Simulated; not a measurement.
# The cost of calculations on Mo16CO

The system is a slab of composition Mo16CO. A run at the r²SCAN level (18 atoms, 5×6×1 k mesh) needed 2.7 min, on 4 threads of an Intel Xeon at 2.5 GHz (Skylake/Cascade Lake).

Cell: 18 atoms, edges of 6.300, 5.456 and 23.182 Å, angles of 90°, 90° and 54.7°. Single points with forces, computed with an electronic-structure code. Settings: a 5×6×1 k mesh; no spin polarisation.
- PBE (plane waves to 420 eV with PAW): 76 s on 4 threads of an Intel Xeon at 2.5 GHz (Skylake/Cascade Lake); no gap, largest force 0.886 eV/Å
- PBEsol (plane waves to 420 eV with PAW): 78 s on 4 threads of an Intel Xeon at 2.5 GHz (Skylake/Cascade Lake); no gap, largest force 0.971 eV/Å
- r²SCAN (plane waves to 500 eV with PAW): 2.7 min on 4 threads of an Intel Xeon at 2.5 GHz (Skylake/Cascade Lake); no gap, largest force 0.951 eV/Å
- r²SCAN (plane waves to 500 eV with PAW): 7.1 s on one NVIDIA H100 GPU and 2 threads of an AMD EPYC 7R13 (Zen 3); no gap, largest force 0.951 eV/Å

No ratio to PBE is drawn for r²SCAN (CPU) or r²SCAN (GPU), since the runs differ in hardware or settings. The forces show that the atoms are well away from equilibrium.

The r²SCAN (CPU) run was launched with `dft run input.yaml --threads 4 --pin off --max-ram 8192MiB --backend cpu --events-out ev --progress --plain --runs-dir out`.

Times are wall-clock times, each measured once on a host shared with other jobs, which makes it rough. Other jobs may have used the GPU too. The times of the program are those of a development build of December 2026. Results belong to these settings; their convergence is not shown here.
